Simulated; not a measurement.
# CaSi63C63: results and run times by method

The system is a supercell of composition CaSi63C63 with a charge of −1 per cell. A run at the HSE06 level (127 atoms, 1×1×1 shifted k mesh) took 77 s, on one NVIDIA H100 GPU and 4 threads of an AMD EPYC 7R13 (Zen 3), building on an earlier run.

Cell: 127 atoms, edges of 12.388 Å, angles of 60°, 10.58 Å³ per atom. Single points with forces, computed with an electronic-structure code. Settings: spin-polarised; total moment held. Each run used one NVIDIA H100 GPU and 4 threads of an AMD EPYC 7R13 (Zen 3).

| Method | Basis | k mesh | Gap (eV) | Largest force (eV/Å) | Net moment (μB) | Wall time | Notes |
| --- | --- | --- | --- | --- | --- | --- | --- |
| PBE | PAW (an earlier set), 420 eV | 1×1×1 shifted | 0.24 | 0.009 | 1.00 | 5.8 s | started from an earlier run |
| r²SCAN | PAW (an earlier set), 500 eV | 2×2×2 shifted | 0.39 | 0.349 | 1.00 | 24 s |  |
| HSE06 | PAW (an earlier set), 420 eV | 1×1×1 shifted | – | 0.234 | – | 77 s | started from an earlier run; also populations, field gradients and analysis of states |

No ratio to PBE is drawn for r²SCAN or HSE06, since the runs differ in settings. At one k point in this cell, the results of HSE06 may be off.

Times are wall-clock times, each measured once on a shared host, where other jobs can slow it. Other jobs may have used the GPU too. The times of the program are those of a development build of December 2026. With spin, its times can include a search for a lower state. Gaps lie between the cell's highest filled and lowest empty level on the k mesh. Results belong to these settings; their convergence is not shown here.
